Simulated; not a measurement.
# Timings for ZnCl2: PBE, CCSD(T) and more

ZnCl2 has 3 atoms, and is taken here with a charge of −1 and with spin multiplicity 4, which need not be its ground state. A run at the CCSD(T)/def2-TZVPPD level (169 basis functions) finished in 21 s, on 4 threads of an Arm Neoverse V1, building on an earlier run. Every run below took under a minute.

Neighbour distances: Zn–Cl 2.45 Å. Single points, computed with an electronic-structure code. Settings: unrestricted; no search from other starts. Each one ran with 4 threads of an Arm Neoverse V1.

| Method | Basis | Energy (hartree) | Correlation energy (hartree) | Wall time | Notes |
| --- | --- | --- | --- | --- | --- |
| LDA | def2-TZVPD (143 functions) | −2693.93784 | – | 1.1 s | started from an earlier run |
| PBE-D4 | def2-TZVPD (143 functions) | −2699.16904 | – | 2.4 s | started from an earlier run |
| r²SCAN-D4 | def2-TZVPD (143 functions) | −2699.73431 | – | 4.7 s | started from an earlier run |
| HF | STO-3G (36 functions) | −2666.65072 | – | 0.65 s |  |
| BHLYP-D4 | def2-TZVPD (143 functions) | −2699.76026 | – | 3.8 s | started from an earlier run |
| PBE0-D4 | def2-TZVPD (143 functions) | −2699.25453 | – | 3.8 s | started from an earlier run |
| ωB97M-V | def2-TZVPD (143 functions) | −2699.64949 | – | 26 s | started from an earlier run |
| MP2 | def2-TZVPD (143 functions) | −2697.58219 | −0.76950 | 1.9 s | 19 frozen orbitals; started from an earlier run |
| RPA@PBE | def2-TZVPD (143 functions) | −2697.88445 | −1.14126 | 3.1 s | 19 frozen orbitals; started from an earlier run |
| CCSD(T) | def2-TZVPPD (169 functions) | −2697.69388 | −0.88095 | 21 s | 19 frozen orbitals; started from an earlier run |

No ratio to PBE-D4/def2-TZVPD is drawn for the higher levels, because of different settings or a start from an earlier run. The highest filled level lies above zero in at least one run, where the extra charge is then held only by the finite basis.

The CCSD(T)/def2-TZVPPD run was launched with `dft run in.yaml --threads 4 --pin off --events-out ev --progress --plain --max-ram 3916MiB`.

Times are wall-clock times, each measured once on a host shared with other jobs, which makes it rough. The times of the program are those of a development build of December 2026. The results hold for the settings shown, and need not be converged.
